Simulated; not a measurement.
# How long does r²SCAN take for Co8Al8Si?

The system is a supercell of composition Co8Al8Si. A run at the r²SCAN level (17 atoms, 3×3×3 k mesh) finished in 37 s, on 4 threads of an Intel Xeon Platinum 8259CL (Cascade Lake). Every run below took under five minutes.

Cell: 17 atoms, edges of 5.703 Å, angles of 90°, 10.91 Å³ per atom. Single points with forces, run with an electronic-structure code. Settings: no spin polarisation. Each one ran with 4 threads of an Intel Xeon Platinum 8259CL (Cascade Lake).

| Method | Basis | k mesh | Gap (eV) | Largest force (eV/Å) | Wall time |
| --- | --- | --- | --- | --- | --- |
| PBE | PAW (an earlier set), 420 eV | 6×6×6 | none | 0.201 | 72 s |
| r²SCAN | PAW (an earlier set), 500 eV | 3×3×3 | none | 0.245 | 37 s |

No cost ratio is given, since the runs differ in settings.

The r²SCAN run was launched with `dft run input.yaml --threads 4 --pin off --max-ram 9420MiB --backend cpu --events-out ev --progress --plain --runs-dir out`.

Times are wall-clock times, each measured once on a shared host, where other jobs can slow it. The program was a development build of December 2026, and later builds may differ in speed. The results hold for the settings shown, and need not be converged.
